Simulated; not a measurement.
# Timings for C32H18S2: PBE and PBE0

C32H18S2 (SMILES SC#Cc1ccc(C#Cc2ccc(C#Cc3ccc(C#Cc4ccc(S)cc4)cc3)cc2)cc1) has 52 atoms, and is taken here as neutral and with spin multiplicity 3, which need not be its ground state. A run at the PBE0-D4/def2-TZVP level (1174 basis functions) took 42 s, on one NVIDIA H100 GPU and 2 threads of an AMD EPYC 7R13 (Zen 3). Every run below took under a minute.

Neighbour distances: C–S 1.68 to 1.77 Å, C–C 1.23 to 1.42 Å, S–H 1.35 to 1.36 Å, C–H 1.09 Å. Single points, run with an electronic-structure code. Settings: def2-TZVP (1174 functions); unrestricted; no search from other starts; density fitting. Each one ran with one NVIDIA H100 GPU and 2 threads of an AMD EPYC 7R13 (Zen 3).
- PBE-D4 (started from an earlier run): 13 s; energy −2024.97775 hartree
- PBE0-D4: 42 s; energy −2025.09056 hartree

No ratio is drawn from the two times, since the runs differ in settings.

The PBE0-D4 run was launched with `dft run in.yaml --threads 2 --pin off --events-out ev --progress --plain --max-ram 31744MiB --backend cuda --devices 0, --max-vram 18GiB`.

Each time is the wall time of a single run on a host shared with other jobs, which makes it rough. Other jobs may have used the GPU too. The program was a development build of December 2026, and later builds may differ in speed. Results belong to these settings; their convergence is not shown here.
